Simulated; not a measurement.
# Timings for MgAlNH4: PBE, CCSD(T) and more

MgAlNH4 has 7 atoms, and is taken here as neutral and with spin multiplicity 1. A run at the CCSD(T)/def2-TZVPP level (161 basis functions) finished in 29 s, on 2 threads of an Arm Neoverse V1. Every run below took under a minute.

Neighbour distances include: Mg–Al 2.94 Å, Al–N 2.02 Å, Mg–N 2.06 Å, Mg–H 1.70 to 1.86 Å. Single points, computed with an electronic-structure code. Settings: def2-TZVPP (161 functions). Each run used 2 threads of an Arm Neoverse V1.
- PBE-D4: 1.8 s; energy −499.37088 hartree
- r²SCAN-D4: 3.9 s; energy −499.61232 hartree
- B3LYP-D4: 3.0 s; energy −499.76209 hartree
- PBE0-D4: 2.5 s; energy −499.41626 hartree, HOMO–LUMO gap 3.66 eV
- ωB97M-V: 9.0 s; energy −499.64558 hartree
- CCSD(T) (7 frozen orbitals): 29 s; energy −498.89905 hartree, correlation energy −0.55706 hartree

At the same numerical settings on the same kind of machine, r²SCAN-D4 took about 2.2 times as long as PBE-D4, ωB97M-V about 5.0 times and CCSD(T) about 16 times.

The CCSD(T) run was launched with `dft run in.yaml --threads 2 --pin off --events-out ev --progress --plain --max-ram 4352MiB`.

Each time is the wall time of a single run on a shared host, where other jobs can slow it. The program was a development build of December 2026, and later builds may differ in speed. Unless noted, its times include a search for a lower state from other starts. Results belong to these settings; their convergence is not shown here.
